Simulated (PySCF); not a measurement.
# What HF and PBE0 cost for C9H16

C9H16 (SMILES C=CC(C)CC(C)C=C) has 25 atoms, and is taken here as neutral and with spin multiplicity 1. An NMR calculation at the PBE0/pcSseg-1 level (233 basis functions) needed 43 s in PySCF, on 1 thread of an Arm Neoverse V1. Every run below took under a minute.

Neighbour distances: C–C 1.32 to 1.54 Å, C–H 1.08 to 1.10 Å. NMR calculation, run with PySCF 2.14.0 (with in-house routines). Settings: pcSseg-1 (233 functions); density fitting. PBE0 took 43 s on 1 thread of an Arm Neoverse V1. Result: mean C shielding 107.5 ppm, mean H shielding 28.83 ppm, HOMO–LUMO gap 7.53 eV.

The geometry is the same as above. Single point, computed with PySCF 2.14.0 (with in-house routines). Settings: def2-SVP (206 functions); density fitting. HF took 5.5 s on 1 thread of an Arm Neoverse V1. Result: energy −349.83425 hartree, HOMO–LUMO gap 14.14 eV, dipole 0.39 D.

Each time is the wall time of a single run on a host shared with other jobs, which makes it rough. The results hold for the settings shown, and need not be converged.
